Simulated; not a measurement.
# C4H12I2NiS2: results and run times by method

C4H12I2NiS2 has 21 atoms, and is taken here with a charge of +1 and with spin multiplicity 2. A run at the PBE-QIDH/def2-TZVP level (415 basis functions) finished in 19 s, on one NVIDIA H100 GPU and 2 threads of an AMD EPYC 7R13 (Zen 3), building on an earlier run.

Neighbour distances: Ni–I 2.52 Å, Ni–S 2.22 Å, C–S 1.82 to 1.83 Å, C–H 1.11 Å. Single points, computed with an electronic-structure code. Settings: def2-TZVP (415 functions); unrestricted; no search from other starts; density fitting; core potential. Each run used one NVIDIA H100 GPU and 2 threads of an AMD EPYC 7R13 (Zen 3).

| Method | Energy (hartree) | Wall time | Notes |
| --- | --- | --- | --- |
| PBE-D4 | −3058.96613 | 5.5 s | started from an earlier run |
| r²SCAN-D4 | −3059.83186 | 6.0 s | started from an earlier run |
| HF | −3053.56298 | 6.5 s | also forces |
| B3LYP-D4 | −3060.04883 | 8.0 s | started from an earlier run |
| LC-ωPBE | −3059.25389 | 8.0 s | started from an earlier run |
| PBE0-D4 | −3059.06330 | 12 s |  |
| PBE-QIDH | −3058.31757 | 19 s | 27 frozen orbitals; started from an earlier run |

No ratio to PBE-D4 is drawn for the higher levels, because of different settings or a start from an earlier run. ⟨S²⟩ of the unrestricted determinant reaches 1.62, against 0.75 for a pure spin state.

The PBE-QIDH run was launched with `dft run in.yaml --threads 2 --pin off --events-out ev --progress --plain --max-ram 22528MiB --backend cuda --devices 0, --max-vram 18GiB`.

Times are wall-clock times, each measured once on a shared host, where other jobs can slow it. Other jobs may have used the GPU too. The program was a development build of December 2026, and later builds may differ in speed. The results hold for the settings shown, and need not be converged.
